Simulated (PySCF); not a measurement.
# What ωB97X and PBE0 cost for C8H12

C8H12 (SMILES CC1=CC=CC1(C)C) has 20 atoms, and is taken here as neutral and with spin multiplicity 1. A TDDFT calculation at the PBE0/def2-SVPD level (256 basis functions) took 41 s in PySCF, on 1 thread of an Intel Xeon Platinum 8488C (Sapphire Rapids). Every run below took under a minute.

Neighbour distances: C–C 1.34 to 1.53 Å, C–H 1.07 to 1.09 Å. TDDFT calculations with polarisability, computed with PySCF 2.14.0 (with in-house routines). Settings: density fitting. Each one ran with 1 thread of an Intel Xeon Platinum 8488C (Sapphire Rapids).
- PBE0 (def2-SVPD, 256 functions; 6 singlets): 41 s; lowest singlet excitation 4.89 eV, HOMO–LUMO gap 5.62 eV
- ωB97X (def2-SVP, 172 functions; 1 singlet and 5 triplets): 24 s; lowest singlet excitation 5.19 eV, HOMO–LUMO gap 10.16 eV

No ratio is drawn from the two times, since the runs differ in settings.

Each time is the wall time of a single run on a host shared with other jobs, which makes it rough. Results belong to these settings; their convergence is not shown here.
